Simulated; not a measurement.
# What LDA and CCSD(T) cost for B2SiH4S

B2SiH4S (SMILES B1[SiH2]BS1) has 8 atoms, and is taken here as neutral and with spin multiplicity 1. A run at the CCSD(T)/def2-TZVPP level (202 basis functions) took 51 s, on 2 threads of an Arm Neoverse V1. Every run below took under a minute.

Neighbour distances: B–S 1.81 Å, B–Si 2.00 Å, Si–H 1.49 Å, B–H 1.19 Å. Single points, run with an electronic-structure code. Each run used 2 threads of an Arm Neoverse V1.

| Method | Basis | Energy (hartree) | Correlation energy (hartree) | HOMO–LUMO gap (eV) | Dipole (D) | Wall time | Notes |
| --- | --- | --- | --- | --- | --- | --- | --- |
| LDA | def2-TZVPP (202 functions) | −736.69727 | – | 3.35 | – | 1.5 s |  |
| BLYP-D4 | def2-TZVPP (202 functions) | −739.79430 | – | 3.51 | – | 2.7 s |  |
| B97M-V | def2-TZVPP (202 functions) | −739.67077 | – | 3.88 | – | 12 s |  |
| r²SCAN-D4 | def2-TZVPP (202 functions) | −739.73077 | – | 3.88 | 0.11 | 7.0 s | also forces |
| CAM-B3LYP-D4 | def2-TZVPP (202 functions) | −739.79564 | – | 7.95 | – | 4.0 s |  |
| HSE06-D4 | def2-TZVPP (202 functions) | −739.47257 | – | 4.69 | – | 3.6 s |  |
| PBE0-D4 | def2-TZVPP (202 functions) | −739.49093 | – | 5.46 | – | 3.4 s |  |
| PBE-QIDH | def2-TZVPP (202 functions) | −739.30203 | – | – | – | 6.5 s | 12 frozen orbitals |
| MP2 | def2-QZVPP (374 functions) | −738.73604 | −0.52671 | – | – | 21 s | 12 frozen orbitals |
| RPA@PBE | def2-TZVPP (202 functions) | −739.02956 | −0.89265 | – | – | 5.5 s | 12 frozen orbitals |
| CCSD(T) | def2-TZVPP (202 functions) | −738.75452 | −0.56690 | – | – | 51 s | 12 frozen orbitals |

At the same numerical settings on the same kind of machine, PBE-QIDH/def2-TZVPP took about 4.3 times as long as LDA/def2-TZVPP, RPA@PBE/def2-TZVPP about 3.7 times and CCSD(T)/def2-TZVPP about 34 times. No ratio to LDA/def2-TZVPP is drawn for r²SCAN-D4/def2-TZVPP or MP2/def2-QZVPP, since the runs differ in settings.

The CCSD(T)/def2-TZVPP run was launched with `dft run in.yaml --threads 2 --pin off --events-out ev --progress --plain --max-ram 4352MiB`.

Times are wall-clock times, each measured once on a host shared with other jobs, which makes it rough. The program was a development build of December 2026, and later builds may differ in speed. Unless noted, its times include a search for a lower state from other starts. Results belong to these settings; their convergence is not shown here.
